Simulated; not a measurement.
# KNa4Cl5: results and run times by method

The system is a crystal of composition KNa4Cl5. A relaxation of cell and atoms at the r²SCAN+rVV10 level (10 atoms, 6×6×6 k mesh) finished in 74 s, on 4 threads of an Arm Neoverse V1. Every run below took under five minutes.

Starting cell: 10 atoms, space group R-3m, edges of 16.785 Å, angles of 13.8°, 23.50 Å³ per atom. Relaxation of cell and atoms, run with an electronic-structure code. Settings: plane waves to 500 eV with PAW; a 6×6×6 k mesh; no spin polarisation. r²SCAN+rVV10 took 74 s on 4 threads of an Arm Neoverse V1. Result: relaxed volume 23.16 Å³/atom, gap 5.83 eV.

Starting cell: 10 atoms, space group R-3m, edges of 16.828 Å, angles of 13.8°, 23.50 Å³ per atom. Relaxation of cell and atoms, run with an electronic-structure code. Settings: plane waves to 420 eV with PAW; a 6×6×6 k mesh; no spin polarisation. PBE took 1.8 min on 1 thread of an Arm Neoverse V2. Result: relaxed volume 24.81 Å³/atom, gap 4.93 eV.

The r²SCAN+rVV10 run was launched with `dft run input.yaml --threads 4 --pin off --max-ram 4608MiB --backend cpu --events-out ev --progress --plain --runs-dir out`.

Times are wall-clock times, each measured once on a host shared with other jobs, which makes it rough. The times of the program are those of a development build of December 2026. Gaps are read on the k mesh, which can miss the band edges. Results belong to these settings; their convergence is not shown here.
